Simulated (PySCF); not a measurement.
Timings for C10H10O3: KT3 and PBE0

C10H10O3 (SMILES COC(=O)c1ccc(C(C)=O)cc1) has 23 atoms, and is taken here as neutral and with spin multiplicity 1. An NMR calculation at the PBE0/pcSseg-2 level (608 basis functions) finished in 51 s in PySCF, on 2 threads of an Arm Neoverse V1. Every run below took under a minute.

Neighbour distances: C–O 1.21 to 1.42 Å, C–C 1.39 to 1.51 Å, C–H 1.09 to 1.10 Å. NMR calculations, run with PySCF 2.14.0 (with in-house routines). Settings: pcSseg-2 (608 functions); density fitting. Each one ran with 2 threads of an Arm Neoverse V1.

Method  Mean C shielding (ppm)  Mean H shielding (ppm)  HOMO–LUMO gap (eV)  Wall time
KT3     60.6                    26.17                   3.02                30 s
PBE0    53.2                    25.91                   5.27                51 s

No cost ratio is given, since the runs differ in settings.

Times are wall-clock times, each measured once on a shared host, where other jobs can slow it. The results hold for the settings shown, and need not be converged.
